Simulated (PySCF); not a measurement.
# What CAM-B3LYP and PBE0 cost for C5H7Br

C5H7Br (SMILES BrC12CCC1C2) has 13 atoms, and is taken here as neutral and with spin multiplicity 1. A TDDFT calculation at the PBE0/def2-SVPD level (197 basis functions) finished in 29 s in PySCF, on 1 thread of an Arm Neoverse V2. Every run below took under five minutes.

Neighbour distances: C–Br 1.90 Å, C–C 1.49 to 1.55 Å, C–H 1.09 to 1.10 Å. TDDFT calculation with polarisability, computed with PySCF 2.14.0 (with in-house routines). Settings: def2-SVPD (197 functions); density fitting; continuum solvent, acetonitrile. CAM-B3LYP (6 singlets) took 75 s on 1 thread of an Intel Xeon at 2.5 GHz. Result: lowest singlet excitation 5.88 eV, HOMO–LUMO gap 9.46 eV.

Another geometry was used too. Neighbour distances: C–Br 1.92 Å, C–C 1.49 to 1.55 Å, C–H 1.08 to 1.09 Å. TDDFT calculation with polarisability, run with PySCF 2.14.0 (with in-house routines). Settings: def2-SVPD (197 functions); density fitting. PBE0 (6 singlets and 2 triplets) took 29 s on 1 thread of an Arm Neoverse V2. Result: lowest singlet excitation 5.73 eV, HOMO–LUMO gap 7.25 eV.

Times are wall-clock times, each measured once on a host shared with other jobs, which makes it rough. Results belong to these settings; their convergence is not shown here.
